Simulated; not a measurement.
# How long does CCSDT(Q) take for GeSiHO?

GeSiHO has 4 atoms, and is taken here as neutral and with spin multiplicity 2. A run at the CCSDT(Q)/cc-pVTZ level (121 basis functions) took 2.9 min, on one NVIDIA H100 GPU and 2 threads of an AMD EPYC 7R13 (Zen 3). Every run below took under five minutes.

Neighbour distances: Ge–O 1.78 Å, Si–O 1.64 Å, Ge–H 1.56 Å. Single points, computed with an electronic-structure code.

| Method | Basis | Energy (hartree) | Correlation energy (hartree) | Wall time | Hardware | Notes |
| --- | --- | --- | --- | --- | --- | --- |
| BLYP | cc-pVTZ (121 functions) | −2442.41615 | – | 17 s | 1 × NVIDIA H100 + 2 threads, AMD EPYC 7R13 (Zen 3) | unrestricted |
| PBE | cc-pVTZ (121 functions) | −2441.81273 | – | 15 s | 1 × NVIDIA H100 + 2 threads, AMD EPYC 7R13 (Zen 3) | unrestricted |
| r²SCAN | cc-pVTZ (121 functions) | −2442.27397 | – | 19 s | 1 × NVIDIA H100 + 2 threads, AMD EPYC 7R13 (Zen 3) | unrestricted |
| HF | cc-pVTZ (121 functions) | −2439.79455 | – | 36 s | 1 thread, AMD EPYC 7R13 (Zen 3) | unrestricted |
| B3LYP | cc-pVTZ (121 functions) | −2442.42093 | – | 15 s | 1 × NVIDIA H100 + 2 threads, AMD EPYC 7R13 (Zen 3) | unrestricted |
| PBE0 | cc-pVTZ (121 functions) | −2441.88123 | – | 11 s | 1 × NVIDIA H100 + 2 threads, AMD EPYC 7R13 (Zen 3) | unrestricted |
| ωB97M-V | cc-pVTZ (121 functions) | −2442.19828 | – | 20 s | 1 × NVIDIA H100 + 2 threads, AMD EPYC 7R13 (Zen 3) | unrestricted |
| B2PLYP | cc-pVTZ (121 functions) | −2441.77507 | – | 25 s | 1 × NVIDIA H100 + 2 threads, AMD EPYC 7R13 (Zen 3) | 20 frozen orbitals; unrestricted |
| MP2 | cc-pVDZ (64 functions) | −2440.00481 | −0.32984 | 21 s | 1 thread, AMD EPYC 7R43 (Zen 3) | 15 frozen orbitals; unrestricted |
| RPA@PBE | cc-pVTZ (121 functions) | −2440.43956 | −0.71093 | 12 s | 1 × NVIDIA H100 + 2 threads, AMD EPYC 7R13 (Zen 3) | 20 frozen orbitals; unrestricted |
| MRCISD+Q(9,9) | cc-pVDZ (64 functions) | −2440.03608 | – | 29 s | 1 thread, AMD EPYC 7R43 (Zen 3) | frozen core; restricted open-shell |
| CCSD(T) | cc-pVTZ (121 functions) | −2440.24283 | −0.45555 | 28 s | 1 × NVIDIA H100 + 2 threads, AMD EPYC 7R13 (Zen 3) | 20 frozen orbitals; restricted open-shell |
| CCSDT(Q) | cc-pVTZ (121 functions) | −2440.24480 | −0.45752 | 2.9 min | 1 × NVIDIA H100 + 2 threads, AMD EPYC 7R13 (Zen 3) | 20 frozen orbitals; restricted open-shell |

No ratio to PBE/cc-pVTZ is drawn for the higher levels, because of different hardware or settings or searches for a lower state. ⟨S²⟩ of the unrestricted determinant reaches 1.09, against 0.75 for a pure spin state. CCSDT(Q)/cc-pVTZ lies 1.97 millihartree below CCSD(T)/cc-pVTZ. A busy host probably lengthened several of these runs.

The CCSDT(Q)/cc-pVTZ run was launched with `dft run in.yaml --threads 2 --pin off --events-out ev --progress --plain --max-ram 24576MiB --backend cuda --devices 0, --max-vram 18GiB`.

Each time is the wall time of a single run on a host shared with other jobs, which makes it rough. Other jobs may have used the GPU too. The program was a development build of December 2026, and later builds may differ in speed. Unless noted, its times include a search for a lower state from other starts. Results belong to these settings; their convergence is not shown here.
